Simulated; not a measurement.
# How long does CCSD(T) take for CH6O3Zr?

CH6O3Zr has 11 atoms, and is taken here as neutral and with spin multiplicity 1. A run at the CCSD(T)/def2-SVP level (117 basis functions) took 17 s, on 2 threads of an Intel Xeon Platinum 8488C (Sapphire Rapids).

Neighbour distances include: Zr–O 1.92 Å, C–O 1.38 Å, Zr–H 1.87 Å, O–H 0.96 Å. Single points, run with an electronic-structure code. Settings: core potential. Each run used 2 threads of an Intel Xeon Platinum 8488C (Sapphire Rapids).

| Method | Basis | Energy (hartree) | Correlation energy (hartree) | Wall time | Notes |
| --- | --- | --- | --- | --- | --- |
| MP2 | def2-TZVPP (264 functions) | −314.03854 | −1.25330 | 5.1 s | 4 frozen orbitals |
| CCSD(T) | def2-SVP (117 functions) | −313.46401 | −1.01641 | 17 s | 4 frozen orbitals |

No ratio is drawn from the two times, since the runs differ in settings.

The CCSD(T)/def2-SVP run was launched with `dft run input.yaml --threads 2 --pin off --max-ram 5220MiB --events-out events.jsonl --progress --plain --runs-dir runs`.

Times are wall-clock times, each measured once on a shared host, where other jobs can slow it. The times of the program are those of a development build of December 2026. Unless noted, its times include a search for a lower state from other starts. Results belong to these settings; their convergence is not shown here.
